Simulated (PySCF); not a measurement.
# What KT3 and PBE0 cost for C8H5O2

C8H5O2 (SMILES O=C([O-])c1ccc2c(c1)C2) has 15 atoms, and is taken here with a charge of −1 and with spin multiplicity 1. An NMR calculation at the PBE0/pcSseg-1 level (195 basis functions) needed 29 s in PySCF, on 1 thread of an AMD EPYC 9R14 (Zen 4). Every run below took under a minute.

Neighbour distances: C–O 1.24 Å, C–C 1.36 to 1.57 Å, C–H 1.08 to 1.09 Å. NMR calculations, run with PySCF 2.14.0 (with in-house routines). Settings: pcSseg-1 (195 functions); density fitting. Each run used 1 thread of an AMD EPYC 9R14 (Zen 4).

| Method | Mean C shielding (ppm) | Mean H shielding (ppm) | HOMO–LUMO gap (eV) | Wall time | Notes |
| --- | --- | --- | --- | --- | --- |
| KT3 | 74.5 | 25.84 | 2.50 | 37 s |  |
| PBE0 | 65.9 | 25.63 | 4.80 | 29 s | also field gradients, a triplet excitation and fields on a grid |

No ratio is drawn from the two times, since the runs differ in settings.

Each time is the wall time of a single run on a shared host, where other jobs can slow it. Results belong to these settings; their convergence is not shown here.
